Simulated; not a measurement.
# What PBE and CCSD(T) cost for C6Re

C6Re has 7 atoms, and is taken here with a charge of −1 and with spin multiplicity 1. A run at the CCSD(T)/def2-SVPD level (155 basis functions) needed 1.7 min, on 4 threads of an Arm Neoverse N1, building on an earlier run. Every run below took under five minutes.

Neighbour distances: Re–C 1.86 to 2.43 Å, C–C 1.36 to 1.55 Å. Single points, computed with an electronic-structure code. Settings: no search from other starts; core potential; started from an earlier run. Each run used 4 threads of an Arm Neoverse N1.

| Method | Basis | Energy (hartree) | Correlation energy (hartree) | HOMO–LUMO gap (eV) | Wall time | Notes |
| --- | --- | --- | --- | --- | --- | --- |
| LDA | def2-TZVPD (265 functions) | −304.48893 | – | 0.92 | 3.1 s |  |
| PBE-D4 | def2-TZVPD (265 functions) | −306.45359 | – | 0.98 | 7.0 s | also forces |
| r²SCAN-D4 | def2-TZVPD (265 functions) | −306.56598 | – | 1.22 | 12 s |  |
| HF | def2-TZVPD (265 functions) | −304.31088 | – | 6.64 | 15 s |  |
| PBE0-D4 | def2-TZVPD (265 functions) | −306.35385 | – | 2.65 | 8.5 s |  |
| r²SCAN0-D4 | def2-TZVPD (265 functions) | −306.43428 | – | 2.82 | 14 s |  |
| MP2 | def2-TZVPD (265 functions) | −305.76169 | −1.45080 | – | 12 s | 6 frozen orbitals |
| CCSD(T) | def2-SVPD (155 functions) | −305.33065 | −1.29008 | – | 1.7 min | 6 frozen orbitals |

No ratio to PBE-D4/def2-TZVPD is drawn for the higher levels, since the runs differ in settings. The T1 diagnostic reaches 0.058, so coupled cluster is less dependable here than usual.

The CCSD(T)/def2-SVPD run was launched with `dft run in.yaml --threads 4 --pin off --events-out ev --progress --plain --max-ram 4787MiB`.

Each time is the wall time of a single run on a shared host, where other jobs can slow it. The program was a development build of December 2026, and later builds may differ in speed. The results hold for the settings shown, and need not be converged.
